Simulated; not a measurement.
How long does r²SCAN take for Cr3As2?

The system is a crystal of composition Cr3As2. A run at the r²SCAN level (5 atoms, 10×10×6 k mesh) needed 8.8 min, on 1 thread of an Arm Neoverse V1.

Starting cell: 5 atoms, space group P-4m2, edges of 3.421, 3.421 and 6.502 Å, angles of 90°, 15.22 Å³ per atom. Relaxation of cell and atoms, run with an electronic-structure code. Further output: populations and fields on a grid. Settings: plane waves to 420 eV with PAW; a 10×10×6 k mesh; spin-polarised. PBE took 5.9 min on 1 thread of an Arm Neoverse V1. Result: relaxed volume 15.18 Å³/atom, no gap, net moment 5.67 μB.

Another cell: 5 atoms, space group P-4m2, edges of 3.419, 3.419 and 6.495 Å, angles of 90°, 15.18 Å³ per atom. Single point with forces, stress and populations, computed with an electronic-structure code. Settings: plane waves to 500 eV with PAW; a 10×10×6 k mesh; spin-polarised. r²SCAN took 8.8 min on 1 thread of an Arm Neoverse V1. Result: no gap, pressure 12.9 GPa, largest force 0.515 eV/Å, net moment 9.72 μB.

The forces show that the atoms are well away from equilibrium.

The r²SCAN run was launched with:
    dft run input.yaml --threads 1 --pin off --max-ram 2560MiB --backend cpu --events-out ev --progress --plain --runs-dir out

Times are wall-clock times, each measured once on a host shared with other jobs, which makes it rough. The program was a development build of December 2026, and later builds may differ in speed. With spin, its times can include a search for a lower state. Some runs may not have reached the lowest state. The results hold for the settings shown, and need not be converged.
